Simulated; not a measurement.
# What HF and r²SCAN cost for SnSi2H3OBr

SnSi2H3OBr (SMILES [Br][Sn-]1[O+]=[SiH][SiH2]1) has 8 atoms, and is taken here as neutral and with spin multiplicity 1. A run at the r²SCAN-D4/def2-SVP level (123 basis functions) needed 2.8 s, on 2 threads of an Intel Xeon Platinum 8259CL (Cascade Lake).

Neighbour distances include: Sn–Br 2.54 Å, Sn–Si 2.76 Å, Sn–O 2.41 Å, Si–Si 2.36 Å. Single points, computed with an electronic-structure code. Each run used 2 threads of an Intel Xeon Platinum 8259CL (Cascade Lake).

| Method | Basis | Energy (hartree) | HOMO–LUMO gap (eV) | Wall time | Notes |
| --- | --- | --- | --- | --- | --- |
| r²SCAN-D4 | def2-SVP (123 functions) | −3443.96767 | 2.65 | 2.8 s | no search from other starts; core potential |
| HF | STO-3G (71 functions) | −9154.77198 | – | 1.5 s |  |

No ratio is drawn from the two times, since the runs differ in settings.

The r²SCAN-D4/def2-SVP run was launched with `dft run input.yaml --threads 2 --pin off --max-ram 4350MiB --events-out events.jsonl --progress --plain --runs-dir runs`.

Each time is the wall time of a single run on a shared host, where other jobs can slow it. The program was a development build of December 2026, and later builds may differ in speed. Unless noted, its times include a search for a lower state from other starts. Results belong to these settings; their convergence is not shown here.
